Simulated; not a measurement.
# What PBE and PBE0 cost for C11H17NO2

C11H17NO2 (SMILES C[N+](C)(C)C.O=C([O-])c1ccccc1) has 31 atoms, and is taken here as neutral and with spin multiplicity 3, which need not be its ground state. A run at the PBE0-D4/def2-SVP level (281 basis functions) needed 40 s, on 4 threads of an Arm Neoverse V1. Every run below took under a minute.

Neighbour distances: C–O 1.26 to 1.28 Å, C–N 1.49 to 1.51 Å, C–C 1.40 to 1.52 Å, C–H 1.10 to 1.13 Å. No bond of normal length joins C4H12N and C7H5O2, which come within 1.80 Å. Single points, run with an electronic-structure code. Settings: def2-SVP (281 functions); unrestricted; no search from other starts. Each run used 4 threads of an Arm Neoverse V1.

| Method | Energy (hartree) | Wall time | Notes |
| --- | --- | --- | --- |
| PBE-D4 | −633.21716 | 45 s | started from an earlier run |
| PBE0-D4 | −633.26404 | 40 s |  |

No cost ratio is given, since the runs differ in settings.

The PBE0-D4 run was launched with `dft run in.yaml --threads 4 --pin off --events-out ev --progress --plain --max-ram 6963MiB`.

Each time is the wall time of a single run on a shared host, where other jobs can slow it. The program was a development build of December 2026, and later builds may differ in speed. The results hold for the settings shown, and need not be converged.
